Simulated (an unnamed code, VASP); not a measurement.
# IrBiO3 at 2 levels of theory: results, times and hardware

The system is a crystal of composition IrBiO3. A run at the r²SCAN+U level (10 atoms, 6×6×3 k mesh) took 14 min in VASP, with 4 MPI ranks on an Intel Xeon Platinum 8488C (Sapphire Rapids).

Cell: 10 atoms, space group Pm-3m, edges of 4.026, 4.026 and 8.052 Å, angles of 90°, 13.05 Å³ per atom. Single point with forces, stress, bands on a path, DOS, Bader charges, populations and fields on a grid, computed with the unnamed code. Settings: plane waves to 420 eV with PAW; a 6×6×3 k mesh; spin-polarised; started from an earlier run; LDA+U (U = 1.32 eV on Ir). Result: no gap, pressure −13.9 GPa.

Another cell: 10 atoms, space group Pm-3m, edges of 4.129, 4.129 and 8.258 Å, angles of 90°, 14.08 Å³ per atom. Single point with populations, computed with VASP 6.6.1. Settings: plane waves to 660 eV with PAW (Bi_d, Ir, O); a 6×6×3 k mesh; spin-polarised; symmetry off. r²SCAN+U (U = 1.97 eV on Ir) took 14 min with 4 MPI ranks on an Intel Xeon Platinum 8488C (Sapphire Rapids). Result: no gap, pressure −16.2 GPa.

The time of r²SCAN+U includes a first step with PBE, which took 5.3 min.

Each step of the r²SCAN+U run was launched with `mpirun -np 4 vasp_std > vasp.out`.

Times are wall-clock times, each measured once on a shared host, where other jobs can slow it. The unnamed code was a development build of December 2026. Some runs may not have reached the lowest state. Results belong to these settings; their convergence is not shown here.
